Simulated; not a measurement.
# C3H3ClF2 at 2 levels of theory: results, times and hardware

C3H3ClF2 (SMILES CC(F)=C(F)Cl) has 9 atoms, and is taken here as neutral and with spin multiplicity 1. A run at the r²SCAN-D4/def2-SVP level (103 basis functions) needed 1.5 s, on 2 threads of an Arm Neoverse V2.

Neighbour distances: C–Cl 1.71 Å, C–F 1.34 to 1.35 Å, C–C 1.33 to 1.49 Å, C–H 1.08 to 1.09 Å. Single points, run with an electronic-structure code. Each run used 2 threads of an Arm Neoverse V2.
- r²SCAN-D4 (def2-SVP, 103 functions; no search from other starts): 1.5 s; energy −775.40406 hartree
- HF (STO-3G, 37 functions): 0.14 s; energy −764.57208 hartree

No cost ratio is given, since the runs differ in settings.

The r²SCAN-D4/def2-SVP run was launched with `dft run input.yaml --threads 2 --pin off --max-ram 4350MiB --events-out events.jsonl --progress --plain --runs-dir runs`.

Each time is the wall time of a single run on a host shared with other jobs, which makes it rough. The program was a development build of December 2026, and later builds may differ in speed. Unless noted, its times include a search for a lower state from other starts. Results belong to these settings; their convergence is not shown here.
